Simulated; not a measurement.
# Al2H4S2Cl2 at 2 levels of theory: results, times and hardware

Al2H4S2Cl2 has 10 atoms, and is taken here with a charge of +1 and with spin multiplicity 2. A run at the B2GP-PLYP/cc-pVDZ level (128 basis functions) needed 43 s, on 4 threads of an Arm Neoverse V2. Every run below took under five minutes.

Neighbour distances: Al–Cl 2.11 Å, Al–S 2.36 Å, S–H 1.35 Å, Al–H 1.57 Å. Single points, computed with an electronic-structure code. Settings: unrestricted. Hardware for each run: 4 threads of an Arm Neoverse V2.

| Method | Basis | Energy (hartree) | Wall time | Notes |
| --- | --- | --- | --- | --- |
| BHLYP-D3(BJ)-ATM | x2c-TZVPPall (308 functions) | −2209.91958 | 77 s |  |
| B2GP-PLYP | cc-pVDZ (128 functions) | −2202.84001 | 43 s | 30 frozen orbitals; also forces |

No ratio is drawn from the two times, since the runs differ in settings.

The B2GP-PLYP/cc-pVDZ run was launched with `dft run in.yaml --threads 4 --pin off --events-out ev --progress --plain --max-ram 11315MiB`.

Times are wall-clock times, each measured once on a shared host, where other jobs can slow it. The times of the program are those of a development build of December 2026. Unless noted, its times include a search for a lower state from other starts. Results belong to these settings; their convergence is not shown here.
